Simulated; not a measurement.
# Timings for CBr2ClF: HF and r²SCAN

CBr2ClF (SMILES F[Br+][C-](Cl)Br) has 5 atoms, and is taken here as neutral and with spin multiplicity 1. A run at the r²SCAN-D4/def2-SVP level (110 basis functions) took 2.0 s, on 2 threads of an Intel Xeon Platinum 8488C (Sapphire Rapids). Every run below took under ten seconds.

Neighbour distances: Br–F 2.08 Å, C–Br 1.81 to 1.87 Å, C–Cl 1.69 Å. Single points, computed with an electronic-structure code. Each run used 2 threads of an Intel Xeon Platinum 8488C (Sapphire Rapids).

| Method | Basis | Energy (hartree) | Wall time | Notes |
| --- | --- | --- | --- | --- |
| r²SCAN-D4 | def2-SVP (110 functions) | −5745.34311 | 2.0 s | no search from other starts |
| HF | STO-3G (55 functions) | −5679.04481 | 0.79 s |  |

No cost ratio is given, since the runs differ in settings.

The r²SCAN-D4/def2-SVP run was launched with `dft run input.yaml --threads 2 --pin off --max-ram 4350MiB --events-out events.jsonl --progress --plain --runs-dir runs`.

Times are wall-clock times, each measured once on a host shared with other jobs, which makes it rough. The times of the program are those of a development build of December 2026. Unless noted, its times include a search for a lower state from other starts. Results belong to these settings; their convergence is not shown here.
